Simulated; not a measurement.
Timings for CH6N2Se: HF and r²SCAN

CH6N2Se (SMILES C[Se]NN) has 10 atoms, and is taken here as neutral and with spin multiplicity 1. A run at the r²SCAN-D4/def2-SVP level (104 basis functions) finished in 1.5 s, on 2 threads of an Arm Neoverse V2. Every run below took under ten seconds.

Neighbour distances include: N–Se 1.89 Å, C–Se 1.96 Å, N–N 1.44 Å, N–H 1.02 Å. Single points, run with an electronic-structure code. Hardware for each run: 2 threads of an Arm Neoverse V2.

Method     Basis                     Energy (hartree)  Wall time  Notes
r²SCAN-D4  def2-SVP (104 functions)  −2552.20518       1.5 s      no search from other starts
HF         STO-3G (39 functions)     −2521.87937       0.16 s

No ratio is drawn from the two times, since the runs differ in settings.

The r²SCAN-D4/def2-SVP run was launched with:
    dft run input.yaml --threads 2 --pin off --max-ram 4350MiB --events-out events.jsonl --progress --plain --runs-dir runs

Times are wall-clock times, each measured once on a host shared with other jobs, which makes it rough. The times of the program are those of a development build of December 2026. Unless noted, its times include a search for a lower state from other starts. The results hold for the settings shown, and need not be converged.
